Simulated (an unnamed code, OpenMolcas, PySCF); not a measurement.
What PBE and CCSD(T) cost for GaCl3

GaCl3 has 4 atoms, and is taken here with a charge of +1 and with spin multiplicity 2. A run at the CCSD(T)/aug-cc-pVDZ level (117 basis functions) took 11 min in the unnamed code, on 1 thread of an Arm Neoverse N1.

Neighbour distances: Ga–Cl 2.07 to 2.21 Å. Single points, computed with the unnamed code. Settings: def2-SVP (86 functions); unrestricted. Each run used 1 thread of an Arm Neoverse V1.

Method   Energy (hartree)  Correlation energy (hartree)  Wall time  Notes
PBE      −3303.68560       –                             9.0 s
SVWN5    −3297.07691       –                             4.5 s
r²SCAN   −3304.44519       –                             19 s
HF       −3300.84492       –                             14 s
B3LYP    −3304.62130       –                             6.6 s
PBE0-D4  −3303.83276       –                             6.9 s
ωB97M-V  −3304.36955       –                             31 s
B2PLYP   −3303.72747       –                             10 s       24 frozen orbitals
MP2      −3301.43319       −0.58827                      14 s       24 frozen orbitals
RPA@PBE  −3301.71916       −0.93081                      15 s       24 frozen orbitals

No ratio to PBE is drawn for the higher levels, because of searches for a lower state.

Another geometry was used too. Neighbour distances: Ga–Cl 2.11 Å. Single points, run with the unnamed code. Settings: aug-cc-pVDZ (117 functions); unrestricted. Hardware for each run: 1 thread of an Arm Neoverse N1.

Method   Energy (hartree)  Correlation energy (hartree)  Wall time  Notes
PBE      −3304.34532       –                             94 s
CCSD(T)  −3302.04427       −0.54152                      11 min     24 frozen orbitals

No ratio is drawn from the two times, since the runs differ in settings.

The geometry is the same as just above. Single points, computed with OpenMolcas 26.06. Settings: aug-cc-pVDZ (117 functions); unrestricted. Hardware for each run: 1 thread of an AMD EPYC 7R43 (Zen 3).

Method  Energy (hartree)
PBE     −3304.34532
r²SCAN  −3305.09369
HF      −3301.47164
PBE0    −3304.48061

Another geometry was used too. Neighbour distances: Ga–Cl 2.05 to 2.19 Å. Single points, computed with PySCF 2.14.0 (with in-house routines). Settings: unrestricted; density fitting.

Method       Basis                         Energy (hartree)  Hardware
OPBE         def2-TZVP (159 functions)     −3305.73804       1 thread, AMD EPYC 7B13 (Zen 3)
TPSS-D3(BJ)  ma-def2-TZVP (175 functions)  −3305.32254       1 thread, Intel Xeon Platinum 8259CL (Cascade Lake)
PBE0-D3(BJ)  def2-TZVP (159 functions)     −3304.55495       1 thread, AMD EPYC 7B13 (Zen 3)

The CCSD(T)/aug-cc-pVDZ run was launched with:
    dft run molecule.yaml --threads 1 --pin off --max-ram 3480MiB --events-out events.jsonl --progress --plain --runs-dir runs

Times are wall-clock times, each measured once on a shared host, where other jobs can slow it. The times of the unnamed code are those of a development build of December 2026. Unless noted, its times include a search for a lower state from other starts. Results belong to these settings; their convergence is not shown here.
